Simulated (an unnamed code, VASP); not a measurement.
# How long does PBE0 take for GaN?

The system is a wire of composition GaN. A run at the PBE0-D4 level (2 atoms, 1×1×18 k mesh) took 20 min in VASP, with 4 MPI ranks on an AMD EPYC 7R13 (Zen 3).

Cell: 2 atoms, edges of 9.000, 9.300 and 3.391 Å, angles of 90°. Single point with forces, stress, populations and fields on a grid, run with VASP 6.6.1. Settings: plane waves to 520 eV with PAW (Ga_d, N); a 1×1×18 k mesh; spin-polarised. PBE0-D4 took 20 min with 4 MPI ranks on an AMD EPYC 7R13 (Zen 3). Result: gap 3.78 eV.

The time of PBE0-D4 includes a first step with PBE, which took 1.8 min. A busy host probably lengthened the run of PBE0-D4.

Another structure of this composition, at the start: 2 atoms, edges of 9.000, 9.300 and 3.545 Å, angles of 90°. Relaxation of the atoms and part of the cell, computed with the unnamed code. Further output: populations and fields on a grid. Settings: plane waves to 420 eV with PAW; a 1×1×18 k mesh; spin-polarised. PBE result: gap 1.81 eV.

Each step of the PBE0-D4 run was launched with `mpirun -np 4 vasp_std > vasp.out`.

Each time is the wall time of a single run on a host shared with other jobs, which makes it rough. Gaps lie between the cell's highest filled and lowest empty level on the k mesh. Some runs may not have reached the lowest state. The results hold for the settings shown, and need not be converged.
